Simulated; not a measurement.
C9H20 at 11 levels of theory: results, times and hardware

C9H20 (SMILES CCCCCCCCC) has 29 atoms, and is taken here as neutral and with spin multiplicity 1. A run at the CCSD(T)/def2-TZVPP level (559 basis functions) needed 2.5 min, on one NVIDIA H100 GPU and 4 threads of an AMD EPYC 7R13 (Zen 3). Every run below took under five minutes.

Neighbour distances: C–C 1.52 to 1.53 Å, C–H 1.09 to 1.10 Å. Single points, computed with an electronic-structure code. Each one ran with one NVIDIA H100 GPU and 4 threads of an AMD EPYC 7R13 (Zen 3).

Method     Basis                        Energy (hartree)  Correlation energy (hartree)  HOMO–LUMO gap (eV)  Dipole (D)  Wall time  Notes
LDA        def2-TZVPP (559 functions)   −351.74883        –                             7.16                –           8.5 s
revPBE-D4  def2-TZVPP (559 functions)   −355.09623        –                             7.48                –           10 s
B97M-V     def2-TZVPP (559 functions)   −355.16009        –                             7.89                –           9.5 s
r²SCAN-D4  def2-TZVPP (559 functions)   −354.92044        –                             8.26                0.13        10 s       also forces
BHLYP-D4   def2-TZVPP (559 functions)   −354.93585        –                             11.50               –           3.9 s
HSE06-D4   def2-TZVPP (559 functions)   −354.69459        –                             8.76                –           7.5 s
PBE0-D4    def2-TZVPP (559 functions)   −354.71951        –                             9.53                –           5.5 s
B2PLYP     def2-TZVPP (559 functions)   −354.79042        –                             –                   –           9.5 s      9 frozen orbitals
MP2        def2-QZVPP (1113 functions)  −354.30192        −1.69043                      –                   –           24 s       9 frozen orbitals
RPA@PBE    def2-TZVPP (559 functions)   −355.20481        −2.69297                      –                   –           8.5 s      9 frozen orbitals
CCSD(T)    def2-TZVPP (559 functions)   −354.35565        −1.76083                      –                   –           2.5 min    9 frozen orbitals

No ratio to LDA/def2-TZVPP is drawn for the higher levels, because of different settings or a GPU on a shared host.

The CCSD(T)/def2-TZVPP run was launched with:
    dft run in.yaml --threads 4 --pin off --events-out ev --progress --plain --max-ram 66560MiB --backend cuda --devices 0, --max-vram 37GiB

Each time is the wall time of a single run on a shared host, where other jobs can slow it. Other jobs may have used the GPU too. The times of the program are those of a development build of December 2026. Unless noted, its times include a search for a lower state from other starts. Results belong to these settings; their convergence is not shown here.
